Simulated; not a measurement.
# C2H6BrSn at 4 levels of theory: results, times and hardware

C2H6BrSn (SMILES [CH3][Sn+]([CH3])[Br]) has 10 atoms, and is taken here with a charge of +1 and with spin multiplicity 1. A run at the CCSD(T)/def2-SVP level (116 basis functions) finished in 21 s, on 2 threads of an Arm Neoverse V2. Every run below took under a minute.

Neighbour distances: Sn–Br 2.45 Å, Sn–C 2.14 Å, C–H 1.10 Å. Single points, computed with an electronic-structure code. Settings: core potential. Each one ran with 2 threads of an Arm Neoverse V2.

| Method | Basis | Energy (hartree) | Correlation energy (hartree) | HOMO–LUMO gap (eV) | Wall time | Notes |
| --- | --- | --- | --- | --- | --- | --- |
| PBE0 | def2-TZVPD (241 functions) | −2867.69423 | – | 5.22 | 11 s | also forces |
| MP2 | def2-TZVPP (244 functions) | −2865.75583 | −0.92900 | – | 8.1 s | 15 frozen orbitals |
| CCSD(T) | def2-SVP (116 functions) | −2865.08180 | −0.67203 | – | 21 s | 15 frozen orbitals |

No ratio to PBE0/def2-TZVPD is drawn for MP2/def2-TZVPP or CCSD(T)/def2-SVP, since the runs differ in settings.

Another geometry was used too. Neighbour distances: Sn–Br 2.49 Å, Sn–C 2.26 Å, C–H 1.09 Å. Single point, run with an electronic-structure code. Settings: def2-SVP (116 functions); no search from other starts; core potential. r²SCAN-D4 took 1.9 s on 2 threads of an Arm Neoverse V2. Result: energy −2867.68476 hartree.

The CCSD(T)/def2-SVP run was launched with `dft run input.yaml --threads 2 --pin off --max-ram 4350MiB --events-out events.jsonl --progress --plain --runs-dir runs`.

Each time is the wall time of a single run on a shared host, where other jobs can slow it. The program was a development build of December 2026, and later builds may differ in speed. Unless noted, its times include a search for a lower state from other starts. Results belong to these settings; their convergence is not shown here.
